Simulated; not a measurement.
Rh2ZnSi at 2 levels of theory: results, times and hardware

The system is a crystal of composition Rh2ZnSi. A relaxation of cell and atoms at the r²SCAN level (4 atoms, 14×14×14 k mesh) took 92 s, on 1 thread of an Arm Neoverse V1. Every run below took under five minutes.

Starting cell: 4 atoms, space group Fm-3m, edges of 4.206 Å, angles of 60°, 13.15 Å³ per atom. Relaxations of cell and atoms, run with an electronic-structure code. Settings: a 14×14×14 k mesh; no spin polarisation. Each one ran with 1 thread of an Arm Neoverse V1.

Method  Basis        Relaxed volume (Å³/atom)  Gap (eV)  Wall time
PBE     PAW, 420 eV  13.18                     none      28 s
r²SCAN  PAW, 500 eV  12.80                     none      92 s

No ratio is drawn from the two times, since the runs differ in settings.

The r²SCAN run was launched with:
    dft run input.yaml --threads 1 --pin off --max-ram 2560MiB --backend cpu --events-out ev --progress --plain --runs-dir out

Each time is the wall time of a single run on a host shared with other jobs, which makes it rough. The program was a development build of December 2026, and later builds may differ in speed. The results hold for the settings shown, and need not be converged.
